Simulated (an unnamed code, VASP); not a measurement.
# Sc2Zr5O13: results and run times by method

The system is a periodic cell of composition Sc2Zr5O13. A run at the r²SCAN level (40 atoms, 3×3×3 k mesh) finished in 1.8 min in the unnamed code, on 1 thread of an Intel Xeon 6975P-C (Granite Rapids).

Cell: 40 atoms, space group R3, edges of 8.099 Å, angles of 73.4°, 11.89 Å³ per atom. Single points with forces, stress, populations and field gradients, computed with the unnamed code. Settings: a 3×3×3 k mesh; no spin polarisation. Hardware for each run: 1 thread of an Intel Xeon 6975P-C (Granite Rapids).
- PBE (plane waves to 420 eV with PAW): 62 s; gap 3.76 eV, pressure −4.0 GPa, largest force 0.255 eV/Å
- r²SCAN (plane waves to 500 eV with PAW): 1.8 min; gap 4.23 eV, pressure −7.7 GPa, largest force 0.283 eV/Å

No ratio is drawn from the two times, since the runs differ in settings.

The cell is the same as above. Single point with forces, stress and field gradients, computed with VASP 6.6.1. Settings: plane waves to 580 eV with PAW (O, Sc_sv, Zr_sv); a 3×3×3 k mesh; no spin polarisation. r²SCAN result: gap 4.22 eV, pressure −7.2 GPa, largest force 0.325 eV/Å.

The r²SCAN (unnamed code) run was launched with `dft run input.yaml --threads 1 --pin off --max-ram 2560MiB --backend cpu --events-out ev --progress --plain --runs-dir out`.

Each time is the wall time of a single run on a host shared with other jobs, which makes it rough. The times of the unnamed code are those of a development build of December 2026. Gaps are read on the k mesh, which can miss the band edges. The results hold for the settings shown, and need not be converged.
